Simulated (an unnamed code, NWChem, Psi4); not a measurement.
# What PBE and CCSD(T) cost for MoH4

MoH4 has 5 atoms, and is taken here as neutral and with spin multiplicity 1. A run at the CCSD(T)/def2-TZVPP level (112 basis functions) needed 7.0 s in the unnamed code, on 4 threads of an Arm Neoverse V2, building on an earlier run.

Neighbour distances: Mo–H 1.69 Å. Single points, computed with the unnamed code. Settings: core potential; started from an earlier run. Each run used 4 threads of an Arm Neoverse V2.

| Method | Basis | Energy (hartree) | Correlation energy (hartree) | HOMO–LUMO gap (eV) | Wall time | Notes |
| --- | --- | --- | --- | --- | --- | --- |
| LDA | def2-TZVP (64 functions) | −70.25370 | – | – | 0.20 s | no search from other starts |
| PBE-D4 | def2-TZVP (64 functions) | −70.45753 | – | – | 0.35 s | no search from other starts |
| B97M-V | def2-TZVP (64 functions) | −70.44410 | – | – | 1.2 s | no search from other starts |
| r²SCAN-D4 | def2-TZVP (64 functions) | −70.46392 | – | – | 0.75 s | no search from other starts |
| HF | def2-TZVP (64 functions) | −69.68305 | – | 10.87 | 0.15 s | no search from other starts |
| BHLYP-D4 | def2-TZVP (64 functions) | −70.31672 | – | 5.00 | 0.65 s | no search from other starts |
| HSE06-D4 | def2-TZVP (64 functions) | −70.41459 | – | 1.24 | 0.40 s | no search from other starts |
| PBE0-D4 | def2-TZVP (64 functions) | −70.41649 | – | 2.05 | 1.2 s |  |
| MP2 | def2-TZVP (64 functions) | −70.10374 | −0.42069 | – | 0.25 s | no frozen orbitals; no search from other starts |
| CCSD(T) | def2-TZVPP (112 functions) | −70.25696 | −0.56885 | – | 7.0 s | no frozen orbitals; no search from other starts |

No ratio to PBE-D4/def2-TZVP is drawn for the higher levels, because of different settings or a start from an earlier run.

Another geometry was used too. Neighbour distances: Mo–H 1.67 Å. Single points, computed with Psi4 1.11. Settings: def2-SVPD (66 functions); core potential.

| Method | Energy (hartree) | HOMO–LUMO gap (eV) | Dipole (D) | Hardware | Notes |
| --- | --- | --- | --- | --- | --- |
| TPSSh | −70.40600 | 0.49 | 0.02 | 1 thread, Intel Xeon Platinum 8375C (Ice Lake) |  |
| PBE0-DH | −70.33184 | – | – | 1 thread, Intel Xeon 6975P-C (Granite Rapids) | no frozen orbitals; Cholesky decomposition; density fitting for correlation |

The geometry is the same as just above. Single points, computed with NWChem 7.3.0. Settings: core potential. Each run used 1 thread of an AMD EPYC 9R45 (Zen 5).

| Method | Basis | Energy (hartree) | Correlation energy (hartree) | HOMO–LUMO gap (eV) | Dipole (D) | Notes |
| --- | --- | --- | --- | --- | --- | --- |
| BLYP | def2-TZVP (64 functions) | −70.41413 | – | – | 0.02 | also forces |
| HF | def2-SVP (51 functions) | −69.65542 | – | 10.77 | 0.02 | also forces |
| PBE0 | def2-SVP (51 functions) | −70.38586 | – | 1.78 | 0.02 | also forces |
| CCSD(T) | def2-SVP (51 functions) | −70.04661 | −0.39119 | – | – |  |

No ratio to BLYP/def2-TZVP is drawn for PBE0/def2-SVP or CCSD(T)/def2-SVP, since the runs differ in settings.

The CCSD(T)/def2-TZVPP run was launched with `dft run in.yaml --threads 4 --pin off --events-out ev --progress --plain --max-ram 3916MiB`.

Times are wall-clock times, each measured once on a shared host, where other jobs can slow it. The unnamed code was a development build of December 2026, and later builds may differ in speed. Unless noted, its times include a search for a lower state from other starts. The results hold for the settings shown, and need not be converged.
